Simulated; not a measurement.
# Timings for C2H11NSi: PBE, CCSD(T) and more

C2H11NSi has 15 atoms, and is taken here as neutral and with spin multiplicity 1. A run at the CCSD(T)/def2-TZVPP level (289 basis functions) took 2.1 min, on 8 threads of an Arm Neoverse V1. Every run below took under five minutes.

Neighbour distances include: Si–N 1.72 Å, C–C 1.52 Å, Si–H 1.49 Å, N–H 1.01 Å. No bond of normal length joins SiNH5 and C2H6, which come within 2.85 Å. The geometry need not be a minimum. Single points, run with an electronic-structure code. Each run used 8 threads of an Arm Neoverse V1.

| Method | Basis | Energy (hartree) | Correlation energy (hartree) | HOMO–LUMO gap (eV) | Wall time | Notes |
| --- | --- | --- | --- | --- | --- | --- |
| BLYP-D4 | def2-TZVPP (289 functions) | −427.08876 | – | – | 1.4 s |  |
| PBE-D4 | def2-TZVPP (289 functions) | −426.81233 | – | – | 1.4 s |  |
| B97M-V | def2-TZVPP (289 functions) | −427.07500 | – | – | 5.5 s |  |
| r²SCAN-D4 | def2-TZVPP (289 functions) | −427.04303 | – | – | 2.6 s |  |
| HF | STO-3G (35 functions) | −420.55038 | – | – | 0.10 s |  |
| B3LYP-D4 | def2-TZVPP (289 functions) | −427.20887 | – | – | 1.7 s |  |
| PBE0-D4 | def2-TZVPP (289 functions) | −426.86819 | – | 7.80 | 1.9 s |  |
| ωB97M-V | def2-TZVPP (289 functions) | −427.04098 | – | – | 5.5 s |  |
| PBE-QIDH | def2-TZVPP (289 functions) | −426.76315 | – | – | 3.5 s | 8 frozen orbitals |
| MP2 | def2-QZVPP (571 functions) | −426.39999 | −0.77249 | – | 17 s | 8 frozen orbitals |
| RPA@PBE | def2-TZVPP (289 functions) | −426.84263 | −1.27671 | – | 4.0 s | 8 frozen orbitals |
| CCSD(T) | def2-TZVPP (289 functions) | −426.42321 | −0.81230 | – | 2.1 min | 8 frozen orbitals |

With matching settings and hardware, PBE-QIDH/def2-TZVPP took about 2.5 times as long as PBE-D4/def2-TZVPP, RPA@PBE/def2-TZVPP about 2.8 times and CCSD(T)/def2-TZVPP about 91 times. No ratio to PBE-D4/def2-TZVPP is drawn for MP2/def2-QZVPP, since the runs differ in settings.

The CCSD(T)/def2-TZVPP run was launched with `dft run in.yaml --threads 8 --pin off --events-out ev --progress --plain --max-ram 19148MiB`.

Times are wall-clock times, each measured once on a shared host, where other jobs can slow it. The program was a development build of December 2026, and later builds may differ in speed. Unless noted, its times include a search for a lower state from other starts. Results belong to these settings; their convergence is not shown here.
